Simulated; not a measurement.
# How long does CCSD(T) take for C2H2FNO?

C2H2FNO (SMILES NC(F)=C=O) has 7 atoms, and is taken here as neutral and with spin multiplicity 1. A run at the CCSD(T)/def2-TZVPP level (183 basis functions) took 73 s, on 2 threads of an Arm Neoverse V1.

Neighbour distances include: C–F 1.37 Å, C–O 1.16 Å, C–N 1.37 Å, C–C 1.32 Å. Single points, computed with an electronic-structure code. Hardware for each run: 2 threads of an Arm Neoverse V1.

| Method | Basis | Energy (hartree) | Correlation energy (hartree) | HOMO–LUMO gap (eV) | Dipole (D) | Wall time | Notes |
| --- | --- | --- | --- | --- | --- | --- | --- |
| LDA | def2-TZVPP (183 functions) | −305.00374 | – | 2.55 | – | 1.1 s |  |
| revPBE-D4 | def2-TZVPP (183 functions) | −307.23204 | – | 2.68 | – | 1.6 s |  |
| B97M-V | def2-TZVPP (183 functions) | −307.23559 | – | 3.34 | – | 6.5 s |  |
| r²SCAN-D4 | def2-TZVPP (183 functions) | −307.15341 | – | 3.09 | 2.47 | 4.1 s | also forces |
| CAM-B3LYP-D4 | def2-TZVPP (183 functions) | −307.19688 | – | 7.73 | – | 2.7 s |  |
| HSE06-D4 | def2-TZVPP (183 functions) | −306.96424 | – | 4.32 | – | 2.7 s |  |
| PBE0-D4 | def2-TZVPP (183 functions) | −306.97827 | – | 5.11 | – | 2.4 s |  |
| B2PLYP | def2-TZVPP (183 functions) | −307.09605 | – | – | – | 4.5 s | 5 frozen orbitals |
| MP2 | def2-QZVPP (345 functions) | −306.78754 | −1.06172 | – | – | 16 s | 5 frozen orbitals |
| RPA@PBE | def2-TZVPP (183 functions) | −307.15443 | −1.50453 | – | – | 4.5 s | 5 frozen orbitals |
| CCSD(T) | def2-TZVPP (183 functions) | −306.74776 | −1.03536 | – | – | 73 s | 5 frozen orbitals |

At the same numerical settings on the same kind of machine, B2PLYP/def2-TZVPP took about 4.3 times as long as LDA/def2-TZVPP, RPA@PBE/def2-TZVPP about 4.3 times and CCSD(T)/def2-TZVPP about 70 times. No ratio to LDA/def2-TZVPP is drawn for r²SCAN-D4/def2-TZVPP or MP2/def2-QZVPP, since the runs differ in settings.

The CCSD(T)/def2-TZVPP run was launched with `dft run in.yaml --threads 2 --pin off --events-out ev --progress --plain --max-ram 4352MiB`.

Times are wall-clock times, each measured once on a host shared with other jobs, which makes it rough. The times of the program are those of a development build of December 2026. Unless noted, its times include a search for a lower state from other starts. The results hold for the settings shown, and need not be converged.
